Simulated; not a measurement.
# How long does r²SCAN take for ZnBSnSiH3?

ZnBSnSiH3 has 7 atoms, and is taken here as neutral and with spin multiplicity 1. A run at the r²SCAN-D4/def2-SVP level (104 basis functions) needed 2.7 s, on 2 threads of an Arm Neoverse V2. Every run below took under a minute.

Neighbour distances include: Zn–Sn 2.50 Å, Sn–Si 2.42 Å, Zn–B 2.29 Å, B–Si 1.93 Å. Single points, computed with an electronic-structure code. Hardware for each run: 2 threads of an Arm Neoverse V2.
- r²SCAN-D4 (def2-SVP, 104 functions; no search from other starts; core potential): 2.7 s; energy −2309.43481 hartree, HOMO–LUMO gap 1.24 eV
- HF (STO-3G, 62 functions): 15 s; energy −8032.15463 hartree

No cost ratio is given, since the runs differ in settings.

The r²SCAN-D4/def2-SVP run was launched with `dft run input.yaml --threads 2 --pin off --max-ram 4350MiB --events-out events.jsonl --progress --plain --runs-dir runs`.

Each time is the wall time of a single run on a shared host, where other jobs can slow it. The times of the program are those of a development build of December 2026. Unless noted, its times include a search for a lower state from other starts. Results belong to these settings; their convergence is not shown here.
